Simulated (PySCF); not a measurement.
# The cost of calculations on C12H10

C12H10 (SMILES C=Cc1ccc2ccccc2c1) has 22 atoms, and is taken here as neutral and with spin multiplicity 1. An NMR calculation at the PBE0/pcSseg-1 level (254 basis functions) finished in 52 s in PySCF, on 1 thread of an Intel Xeon Platinum 8559C (Emerald Rapids).

Neighbour distances: C–C 1.34 to 1.47 Å, C–H 1.09 to 1.10 Å. NMR calculations, computed with PySCF 2.14.0 (with in-house routines). Settings: pcSseg-1 (254 functions); density fitting.
- KT3: 44 s on 2 threads of an Intel Xeon Platinum 8375C (Ice Lake); mean C shielding 60.7 ppm, mean H shielding 24.35 ppm, HOMO–LUMO gap 3.22 eV
- PBE0 (continuum solvent, acetonitrile): 52 s on 1 thread of an Intel Xeon Platinum 8559C (Emerald Rapids); mean C shielding 50.5 ppm, mean H shielding 23.63 ppm, HOMO–LUMO gap 4.83 eV

No ratio is drawn from the two times, since the runs differ in hardware and settings.

Each time is the wall time of a single run on a shared host, where other jobs can slow it. The results hold for the settings shown, and need not be converged.
